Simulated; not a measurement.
# Timings for PtAgCd2: PBE and r²SCAN

The system is a crystal of composition PtAgCd2. A relaxation of cell and atoms at the r²SCAN level (4 atoms, 12×12×12 k mesh) needed 2.2 min, on 1 thread of an Arm Neoverse V2.

Starting cell: 4 atoms, space group Fm-3m, edges of 4.719 Å, angles of 60°, 18.58 Å³ per atom. Relaxations of cell and atoms, run with an electronic-structure code. Settings: a 12×12×12 k mesh; no spin polarisation. Each one ran with 1 thread of an Arm Neoverse V2.

| Method | Basis | Relaxed volume (Å³/atom) | Gap (eV) | Wall time |
| --- | --- | --- | --- | --- |
| PBE | PAW, 420 eV | 18.40 | none | 46 s |
| r²SCAN | PAW, 500 eV | 17.82 | none | 2.2 min |

No cost ratio is given, since the runs differ in settings.

The r²SCAN run was launched with `dft run input.yaml --threads 1 --pin off --max-ram 2560MiB --backend cpu --events-out ev --progress --plain --runs-dir out`.

Each time is the wall time of a single run on a host shared with other jobs, which makes it rough. The times of the program are those of a development build of December 2026. The results hold for the settings shown, and need not be converged.
